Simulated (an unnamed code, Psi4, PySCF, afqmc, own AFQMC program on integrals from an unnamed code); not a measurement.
GeH2 at 19 levels of theory: results, times and hardware

GeH2 has 3 atoms, and is taken here with a charge of −1 and with spin multiplicity 2. A run at the CCSDT(Q)/aug-cc-pVTZ level (105 basis functions) took 6.0 s in the unnamed code, on one NVIDIA H100 GPU and 2 threads of an AMD EPYC 7R13 (Zen 3).

Neighbour distances: Ge–H 1.62 Å. The geometry need not be a minimum. Single points, run with the unnamed code.

Method         Basis                        Energy (hartree)  Correlation energy (hartree)  Wall time  Hardware                                            Notes
PBE            aug-cc-pVTZ (105 functions)  −2077.90461       –                             1.4 s      1 × NVIDIA H100 + 2 threads, AMD EPYC 7R13 (Zen 3)  unrestricted
r²SCAN         aug-cc-pVTZ (105 functions)  −2078.21325       –                             1.8 s      1 × NVIDIA H100 + 2 threads, AMD EPYC 7R13 (Zen 3)  unrestricted
HF             aug-cc-pVTZ (105 functions)  −2076.53866       –                             3.0 s      1 thread, AMD EPYC 7R13 (Zen 3)                     unrestricted
B3LYP          aug-cc-pVTZ (105 functions)  −2078.27913       –                             1.7 s      1 × NVIDIA H100 + 2 threads, AMD EPYC 7R13 (Zen 3)  unrestricted
PBE0           aug-cc-pVTZ (105 functions)  −2077.95836       –                             1.7 s      1 × NVIDIA H100 + 2 threads, AMD EPYC 7R13 (Zen 3)  unrestricted
ωB97M-V        aug-cc-pVTZ (105 functions)  −2078.09734       –                             2.9 s      1 × NVIDIA H100 + 2 threads, AMD EPYC 7R13 (Zen 3)  unrestricted
B2PLYP         aug-cc-pVTZ (105 functions)  −2077.80645       –                             1.6 s      1 × NVIDIA H100 + 2 threads, AMD EPYC 7R13 (Zen 3)  14 frozen orbitals; unrestricted
RPA@PBE        aug-cc-pVTZ (105 functions)  −2076.77339       −0.25894                      2.8 s      1 × NVIDIA H100 + 2 threads, AMD EPYC 7R13 (Zen 3)  14 frozen orbitals; unrestricted
MRCISD+Q(3,3)  aug-cc-pVDZ (54 functions)   −2076.59883       –                             3.8 s      1 thread, AMD EPYC 7R13 (Zen 3)                     frozen core; restricted open-shell
CCSD(T)        aug-cc-pVTZ (105 functions)  −2076.68867       −0.15000                      2.6 s      1 × NVIDIA H100 + 2 threads, AMD EPYC 7R13 (Zen 3)  14 frozen orbitals; unrestricted
CCSD(T)        def2-QZVPPD (161 functions)  −2076.69278       −0.15317                      7.0 s      1 × NVIDIA H100 + 1 thread, AMD EPYC 7R13 (Zen 3)   14 frozen orbitals; unrestricted
CCSDT(Q)       aug-cc-pVTZ (105 functions)  −2076.68984       −0.15117                      6.0 s      1 × NVIDIA H100 + 2 threads, AMD EPYC 7R13 (Zen 3)  14 frozen orbitals; unrestricted
CCSDTQ         aug-cc-pVDZ (54 functions)   −2076.59882       −0.13168                      10 s       1 × NVIDIA H100 + 5 threads, AMD EPYC 7R13 (Zen 3)  14 frozen orbitals; unrestricted
full CI        aug-cc-pVDZ (54 functions)   −2076.59875       –                             30 s       1 × NVIDIA H100 + 5 threads, AMD EPYC 7R13 (Zen 3)  14 frozen orbitals; restricted open-shell

No ratio to PBE/aug-cc-pVTZ is drawn for the higher levels, because of different hardware or settings or searches for a lower state. The highest filled level lies above zero in at least one run, where the extra charge is then held only by the finite basis. CCSDT(Q)/aug-cc-pVTZ lies 1.17 millihartree below CCSD(T)/aug-cc-pVTZ.

The geometry is the same as above. Single points, run with afqmc (an in-house AFQMC program). Settings: unrestricted; 7 correlated electrons; integrals made beforehand.

Method    Basis                        Energy (hartree)  Notes
AFQMC/HF  aug-cc-pVDZ (54 functions)   −2076.59645       phaseless, with the HF trial state; statistical error 1.36 millihartree
AFQMC/HF  aug-cc-pVTZ (105 functions)  −2076.68909       phaseless, with the HF trial state; statistical error 0.75 millihartree

Another geometry was used too. Neighbour distances: Ge–H 1.61 Å. Single points, computed with Psi4 1.11. Settings: aug-cc-pVTZ (105 functions); unrestricted.

Method  Energy (hartree)  Correlation energy (hartree)  Notes
PBE     −2077.90391       –
HF      −2076.53753       –
MP2     −2076.74000       −0.20247                      9 frozen orbitals

No ratio to PBE is drawn for MP2, since the runs differ in hardware and settings. The highest filled level lies above zero in at least one run, where the extra charge is then held only by the finite basis.

Neighbour distances: Ge–H 1.62 Å. Single points, computed with PySCF 2.14.0. Settings: def2-TZVPPD (88 functions); unrestricted; density fitting. Each run used 1 thread of an Intel Xeon 6975P-C (Granite Rapids).

Method     Energy (hartree)  Notes
PBE-D4     −2077.85977
r²SCAN-D4  −2078.16912
PBE0-D4    −2077.91428
PBE-QIDH   −2077.52912       14 frozen orbitals

The highest filled level lies above zero in at least one run, where the extra charge is then held only by the finite basis.

The CCSDT(Q)/aug-cc-pVTZ run was launched with:
    dft run in.yaml --threads 2 --pin off --events-out ev --progress --plain --max-ram 16896MiB --backend cuda --devices 0, --max-vram 18GiB

Times are wall-clock times, each measured once on a host shared with other jobs, which makes it rough. Other jobs may have used the GPU too. The times of the unnamed code are those of a development build of December 2026. Unless noted, its times include a search for a lower state from other starts. The results hold for the settings shown, and need not be converged.
